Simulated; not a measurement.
# The cost of calculations on AlSiNH6

AlSiNH6 (SMILES [NH2+]1[AlH2-][SiH2]1) has 9 atoms, and is taken here as neutral and with spin multiplicity 1. A run at the CCSD(T)/def2-TZVP level (141 basis functions) needed 23 s, on 1 thread of an AMD EPYC (Zen 3). Every run below took under a minute.

Neighbour distances include: Al–Si 2.42 Å, Si–N 2.03 Å, Al–N 1.94 Å, Si–H 1.49 Å. Single points, run with an electronic-structure code. Each run used 1 thread of an AMD EPYC (Zen 3).
- r²SCAN-D4 (def2-SVP, 80 functions; no search from other starts): 3.3 s; energy −589.98222 hartree
- HF (STO-3G, 29 functions): 0.39 s; energy −581.84623 hartree

No cost ratio is given, since the runs differ in settings.

Another geometry was used too. Neighbour distances include: Al–Si 2.41 Å, Si–N 1.94 Å, Al–N 2.03 Å, Si–H 1.51 Å. Single point, computed with an electronic-structure code. Settings: def2-TZVP (141 functions). CCSD(T) (11 frozen orbitals) took 23 s on 1 thread of an AMD EPYC (Zen 3). Result: energy −589.31383 hartree, correlation energy −0.47790 hartree.

The CCSD(T)/def2-TZVP run was launched with `dft run input.yaml --threads 1 --pin off --max-ram 2610MiB --events-out events.jsonl --progress --plain --runs-dir runs`.

Times are wall-clock times, each measured once on a host shared with other jobs, which makes it rough. The times of the program are those of a development build of December 2026. Unless noted, its times include a search for a lower state from other starts. Results belong to these settings; their convergence is not shown here.
